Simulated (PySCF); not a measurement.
# The cost of calculations on C5H13PSi

C5H13PSi (SMILES CP1CC[SiH2]CC1) has 20 atoms, and is taken here as neutral and with spin multiplicity 1. A TDDFT calculation at the PBE0/def2-SVPD level (252 basis functions) needed 49 s in PySCF, on 1 thread of an Arm Neoverse V2.

Neighbour distances include: C–P 1.85 to 1.86 Å, Si–C 1.90 Å, C–C 1.53 Å, Si–H 1.47 Å. TDDFT calculations with polarisability, run with PySCF 2.14.0 (with in-house routines). Settings: density fitting. Each one ran with 1 thread of an Arm Neoverse V2.

| Method | Basis | Lowest singlet excitation (eV) | HOMO–LUMO gap (eV) | Wall time | Notes |
| --- | --- | --- | --- | --- | --- |
| HCTH407 | 6-31G* (132 functions) | 5.96 | 5.87 | 26 s | 6 singlets and 2 triplets |
| PBE0 | def2-SVPD (252 functions) | 6.12 | 7.07 | 49 s | 6 singlets and 2 triplets |

No cost ratio is given, since the runs differ in settings.

Each time is the wall time of a single run on a shared host, where other jobs can slow it. The results hold for the settings shown, and need not be converged.
